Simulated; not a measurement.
# C3H9FSn at 2 levels of theory: results, times and hardware

C3H9FSn (SMILES CC[CH](F)[SnH3]) has 14 atoms, and is taken here as neutral and with spin multiplicity 1. A run at the r²SCAN-D4/def2-SVP level (127 basis functions) finished in 4.8 s, on 2 threads of an Intel Xeon at 2.5 GHz (Skylake/Cascade Lake). Every run below took under ten seconds.

Neighbour distances include: Sn–C 2.21 Å, C–F 1.38 Å, C–C 1.51 to 1.52 Å, Sn–H 1.66 to 1.67 Å. Single points, computed with an electronic-structure code. Hardware for each run: 2 threads of an Intel Xeon at 2.5 GHz (Skylake/Cascade Lake).
- r²SCAN-D4 (def2-SVP, 127 functions; no search from other starts; core potential): 4.8 s; energy −433.62155 hartree
- HF (STO-3G, 56 functions): 1.5 s; energy −6178.80359 hartree

No ratio is drawn from the two times, since the runs differ in settings.

The r²SCAN-D4/def2-SVP run was launched with `dft run input.yaml --threads 2 --pin off --max-ram 4350MiB --events-out events.jsonl --progress --plain --runs-dir runs`.

Each time is the wall time of a single run on a shared host, where other jobs can slow it. The times of the program are those of a development build of December 2026. Unless noted, its times include a search for a lower state from other starts. The results hold for the settings shown, and need not be converged.
